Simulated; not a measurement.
# ZrSiH5OF3: results and run times by method

ZrSiH5OF3 has 11 atoms, and is taken here as neutral and with spin multiplicity 1. A geometry optimisation at the PBE0-D4/def2-SVP level (130 basis functions) needed 35 s, on 4 threads of an AMD EPYC 7R43 (Zen 3).

Neighbour distances at the start: Zr–F 1.90 Å, Zr–O 2.00 Å, Si–H 1.48 to 1.49 Å, O–H 0.96 Å. No bond of normal length joins ZrHOF3 and SiH4, which come within 2.23 Å. Geometry optimisation, run with an electronic-structure code. Settings: def2-SVP (130 functions); core potential. PBE0-D4 took 35 s on 4 threads of an AMD EPYC 7R43 (Zen 3). Result: energy −713.72544 hartree, dipole 3.01 D.

Neighbour distances at the start: Zr–F 1.92 to 1.96 Å, Zr–O 1.91 Å, Si–H 1.48 to 1.51 Å, O–H 0.97 Å. No bond of normal length joins ZrHOF3 and SiH4, which come within 2.13 Å. Geometry optimisation, computed with an electronic-structure code. Settings: def2-SVP (130 functions); core potential. PBE took 17 s on 4 threads of an Intel Xeon at 2.6 GHz (Ice Lake). Result: energy −713.72134 hartree, dipole 1.87 D.

The PBE0-D4 run was launched with `dft run input.yaml --threads 4 --pin off --max-ram 5120MiB --backend cpu --events-out ev --progress --plain --runs-dir out`.

Times are wall-clock times, each measured once on a shared host, where other jobs can slow it. The program was a development build of December 2026, and later builds may differ in speed. Unless noted, its times include a search for a lower state from other starts. Results belong to these settings; their convergence is not shown here.
